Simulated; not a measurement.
# B9H8F: results and run times by method

B9H8F has 18 atoms, and is taken here with a charge of −2 and with spin multiplicity 1. A run at the RPA@PBE/def2-SVPD level (267 basis functions) finished in 19 s, on 4 threads of an Arm Neoverse V1, building on an earlier run. Every run below took under a minute.

Neighbour distances: B–F 1.42 Å, B–B 1.71 to 2.00 Å, B–H 1.22 Å. Single points, computed with an electronic-structure code. Settings: no search from other starts. Each one ran with 4 threads of an Arm Neoverse V1.

| Method | Basis | Energy (hartree) | Correlation energy (hartree) | HOMO–LUMO gap (eV) | Wall time | Notes |
| --- | --- | --- | --- | --- | --- | --- |
| PBE-D4 | def2-TZVPD (445 functions) | −328.12336 | – | 2.05 | 15 s | started from an earlier run; also forces |
| B97M-V | def2-TZVPD (445 functions) | −328.67062 | – | 2.27 | 44 s | started from an earlier run |
| r²SCAN-D4 | def2-TZVPD (445 functions) | −328.38491 | – | 2.69 | 21 s | started from an earlier run |
| HF | STO-3G (58 functions) | −321.85805 | – | 12.88 | 0.35 s |  |
| BHLYP-D4 | def2-TZVPD (445 functions) | −328.39125 | – | 4.36 | 23 s | started from an earlier run |
| PBE0-D4 | def2-TZVPD (445 functions) | −328.18320 | – | 3.33 | 21 s | started from an earlier run |
| r²SCANh-D4 | def2-TZVPD (445 functions) | −328.37775 | – | 3.12 | 30 s | started from an earlier run |
| MP2 | def2-SVPD (267 functions) | −327.14145 | −1.13557 | – | 10 s | 10 frozen orbitals; started from an earlier run |
| RPA@PBE | def2-SVPD (267 functions) | −327.74756 | −1.80549 | – | 19 s | 10 frozen orbitals; started from an earlier run |

No ratio to PBE-D4/def2-TZVPD is drawn for the higher levels, since the runs differ in settings. The highest filled level lies above zero in at least one run, where the extra charge is then held only by the finite basis.

The RPA@PBE/def2-SVPD run was launched with `dft run in.yaml --threads 4 --pin off --events-out ev --progress --plain --max-ram 4787MiB`.

Each time is the wall time of a single run on a host shared with other jobs, which makes it rough. The times of the program are those of a development build of December 2026. Results belong to these settings; their convergence is not shown here.
